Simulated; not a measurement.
# C2H6BCl3S: results and run times by method

C2H6BCl3S (SMILES C[S+](C)[B-](Cl)(Cl)Cl) has 13 atoms, and is taken here as neutral and with spin multiplicity 3, which need not be its ground state. A run at the r²SCANh/def2-TZVPD level (349 basis functions) finished in 6.8 min, on 4 threads of an Intel Xeon Platinum 8259CL (Cascade Lake). Every run below took under ten minutes.

Neighbour distances: C–S 1.79 Å, B–Cl 1.82 Å, B–S 2.00 Å, C–H 1.09 Å. Single points with forces, run with an electronic-structure code. Settings: unrestricted. Each one ran with 4 threads of an Intel Xeon Platinum 8259CL (Cascade Lake).

| Method | Basis | Energy (hartree) | Dipole (D) | Wall time |
| --- | --- | --- | --- | --- |
| r²SCAN0 | ANO-RCC-VTZP (310 functions) | −1888.67030 | 4.30 | 5.9 min |
| r²SCANh | def2-TZVPD (349 functions) | −1883.27845 | 4.25 | 6.8 min |

No cost ratio is given, since the runs differ in settings.

The r²SCANh/def2-TZVPD run was launched with `dft run in.yaml --threads 4 --pin off --events-out ev --progress --plain --max-ram 11315MiB`.

Times are wall-clock times, each measured once on a host shared with other jobs, which makes it rough. The program was a development build of December 2026, and later builds may differ in speed. Unless noted, its times include a search for a lower state from other starts. The results hold for the settings shown, and need not be converged.
